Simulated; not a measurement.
In63SnP64: results and run times by method

The system is a supercell of composition In63SnP64 with a charge of +1 per cell. A run at the HSE06 level (128 atoms, 1×1×1 shifted k mesh) finished in 2.7 min, on one NVIDIA GB200 GPU and 8 threads of an Arm Neoverse V2.

Cell: 128 atoms, edges of 16.626 Å, angles of 60°, 25.39 Å³ per atom. Single points with forces, populations and analysis of states, computed with an electronic-structure code. Settings: a 1×1×1 shifted k mesh; no spin polarisation; symmetry off.

Method  Basis        Gap (eV)  Largest force (eV/Å)  Wall time  Hardware
LDA     PAW, 420 eV  0.97      0.023                 32 s       1 × NVIDIA H100 + 4 threads, AMD EPYC 7R13 (Zen 3)
PBE     PAW, 420 eV  1.13      0.024                 30 s       1 × NVIDIA H100 + 4 threads, AMD EPYC 7R13 (Zen 3)
r²SCAN  PAW, 500 eV  1.49      0.088                 46 s       1 × NVIDIA H100 + 4 threads, AMD EPYC 7R13 (Zen 3)
HSE06   PAW, 420 eV  1.89      0.120                 2.7 min    1 × NVIDIA GB200 + 8 threads, Arm Neoverse V2
PBE0    PAW, 420 eV  2.55      0.126                 7.2 min    1 × NVIDIA H100 + 4 threads, AMD EPYC 7R13 (Zen 3)

No ratio to PBE is drawn for r²SCAN, HSE06 or PBE0, because of different hardware or settings or a GPU on a shared host. The gap is 0.76 eV wider with HSE06 than with PBE.

The HSE06 run was launched with:
    dft run in.yaml --threads 8 --pin off --max-ram 118750MiB --runs-dir r --events-out ev --progress --plain --backend cuda --devices 0, --max-vram 170GiB

Times are wall-clock times, each measured once on a shared host, where other jobs can slow it. Other jobs may have used the GPU too. The times of the program are those of a development build of December 2026. Gaps lie between the cell's highest filled and lowest empty level on the k mesh. The results hold for the settings shown, and need not be converged.
